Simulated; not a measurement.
# AlBNH4OF at 11 levels of theory: results, times and hardware

AlBNH4OF (SMILES OB(F)[NH][AlH2]) has 9 atoms, and is taken here as neutral and with spin multiplicity 1. A run at the CCSD(T)/def2-TZVPP level (222 basis functions) needed 2.3 min, on 2 threads of an Arm Neoverse V1. Every run below took under five minutes.

Neighbour distances include: Al–N 1.79 Å, B–F 1.35 Å, B–O 1.36 Å, B–N 1.41 Å. Single points, computed with an electronic-structure code. Each one ran with 2 threads of an Arm Neoverse V1.

| Method | Basis | Energy (hartree) | Correlation energy (hartree) | HOMO–LUMO gap (eV) | Dipole (D) | Wall time | Notes |
| --- | --- | --- | --- | --- | --- | --- | --- |
| BLYP-D4 | def2-TZVPP (222 functions) | −499.77723 | – | 5.03 | – | 3.0 s |  |
| revPBE-D4 | def2-TZVPP (222 functions) | −499.68159 | – | 5.09 | – | 2.8 s |  |
| B97M-V | def2-TZVPP (222 functions) | −499.70319 | – | 5.56 | – | 12 s |  |
| r²SCAN-D4 | def2-TZVPP (222 functions) | −499.66069 | – | 5.73 | 0.86 | 7.0 s | also forces |
| HSE06-D4 | def2-TZVPP (222 functions) | −499.40506 | – | 6.44 | – | 4.1 s |  |
| PBE0-D4 | def2-TZVPP (222 functions) | −499.42337 | – | 7.22 | – | 3.8 s |  |
| ωB97X-V | def2-TZVPP (222 functions) | −499.68781 | – | 11.55 | – | 11 s |  |
| B2PLYP | def2-TZVPP (222 functions) | −499.53061 | – | – | – | 7.0 s | 9 frozen orbitals |
| MP2 | def2-QZVPP (418 functions) | −498.96284 | −0.93947 | – | – | 25 s | 9 frozen orbitals |
| RPA@PBE | def2-TZVPP (222 functions) | −499.32193 | −1.37612 | – | – | 7.5 s | 9 frozen orbitals |
| CCSD(T) | def2-TZVPP (222 functions) | −498.92721 | −0.92304 | – | – | 2.3 min | 9 frozen orbitals |

At the same numerical settings on the same kind of machine, B2PLYP/def2-TZVPP took about 2.3 times as long as BLYP-D4/def2-TZVPP, RPA@PBE/def2-TZVPP about 2.5 times and CCSD(T)/def2-TZVPP about 46 times. No ratio to BLYP-D4/def2-TZVPP is drawn for r²SCAN-D4/def2-TZVPP or MP2/def2-QZVPP, since the runs differ in settings.

The CCSD(T)/def2-TZVPP run was launched with `dft run in.yaml --threads 2 --pin off --events-out ev --progress --plain --max-ram 4352MiB`.

Each time is the wall time of a single run on a shared host, where other jobs can slow it. The program was a development build of December 2026, and later builds may differ in speed. Unless noted, its times include a search for a lower state from other starts. Results belong to these settings; their convergence is not shown here.
